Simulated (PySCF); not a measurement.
How long does PBE0 take for CH11GeNSi2?

CH11GeNSi2 (SMILES C[NH][GeH2][SiH2][SiH3]) has 16 atoms, and is taken here as neutral and with spin multiplicity 1. A TDDFT calculation at the PBE0/def2-SVPD level (214 basis functions) took 33 s in PySCF, on 1 thread of an Arm Neoverse V2. Every run below took under a minute.

Neighbour distances include: Ge–Si 2.35 Å, Ge–N 1.83 Å, Si–Si 2.32 Å, C–N 1.45 Å. TDDFT calculations with polarisability, computed with PySCF 2.14.0 (with in-house routines). Settings: density fitting. Each one ran with 1 thread of an Arm Neoverse V2.

Method   Basis                      Lowest singlet excitation (eV)  HOMO–LUMO gap (eV)  Wall time  Notes
HCTH407  def2-SVP (151 functions)   4.19                            4.14                22 s       1 singlet and 2 triplets; Tamm–Dancoff
OPBE     def2-SVPD (214 functions)  4.13                            4.11                35 s       3 singlets and 5 triplets
PBE0     def2-SVPD (214 functions)  4.90                            6.13                33 s       6 singlets and 2 triplets

No ratio to HCTH407/def2-SVP is drawn for PBE0/def2-SVPD, since the runs differ in settings.

Each time is the wall time of a single run on a shared host, where other jobs can slow it. The results hold for the settings shown, and need not be converged.
